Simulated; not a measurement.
# Timings for GeN2H: PBE, CCSDT(Q) and more

GeN2H has 4 atoms, and is taken here as neutral and with spin multiplicity 4, which need not be its ground state. A run at the CCSDT(Q)/cc-pVDZ level (60 basis functions) needed 2.1 min, on 1 thread of an Arm Neoverse V1. Every run below took under five minutes.

Neighbour distances: Ge–N 1.79 Å, Ge–H 1.53 Å. Single points, run with an electronic-structure code. Settings: cc-pVDZ (60 functions). Hardware for each run: 1 thread of an Arm Neoverse V1.

| Method | Energy (hartree) | Correlation energy (hartree) | Dipole (D) | Wall time | Notes |
| --- | --- | --- | --- | --- | --- |
| LDA | −2182.78265 | – | – | 4.4 s | unrestricted |
| PBE | −2186.41666 | – | – | 7.0 s | unrestricted |
| r²SCAN | −2186.79300 | – | 2.08 | 6.0 s | unrestricted; also forces |
| HF | −2184.67665 | – | – | 2.3 s | unrestricted |
| B3LYP | −2186.89792 | – | – | 3.2 s | unrestricted |
| PBE0 | −2186.46558 | – | 2.08 | 3.4 s | unrestricted; also forces |
| ωB97M-V | −2186.69614 | – | 2.04 | 15 s | unrestricted; also forces |
| B2PLYP | −2186.32920 | – | – | 3.2 s | 16 frozen orbitals; unrestricted |
| MP2 | −2184.95927 | −0.33744 | – | 4.0 s | 16 frozen orbitals; restricted open-shell |
| RPA@PBE | −2185.18104 | −0.59450 | – | 10 s | 16 frozen orbitals; unrestricted |
| CCSD(T) | −2185.02689 | −0.35023 | – | 21 s | 16 frozen orbitals; unrestricted; also forces |
| CCSDT(Q) | −2185.03209 | −0.35542 | – | 2.1 min | 16 frozen orbitals; unrestricted |

No ratio to PBE is drawn for the higher levels, because of different settings or searches for a lower state. ⟨S²⟩ of the unrestricted determinant reaches 4.35, against 3.75 for a pure spin state. CCSDT(Q) lies 5.20 millihartree below CCSD(T). The T1 diagnostic reaches 0.059, so coupled cluster is less dependable here than usual.

The CCSDT(Q) run was launched with `dft run in.yaml --threads 1 --pin off --events-out ev --progress --plain --max-ram 2393MiB`.

Times are wall-clock times, each measured once on a host shared with other jobs, which makes it rough. The times of the program are those of a development build of December 2026. Unless noted, its times include a search for a lower state from other starts. The results hold for the settings shown, and need not be converged.
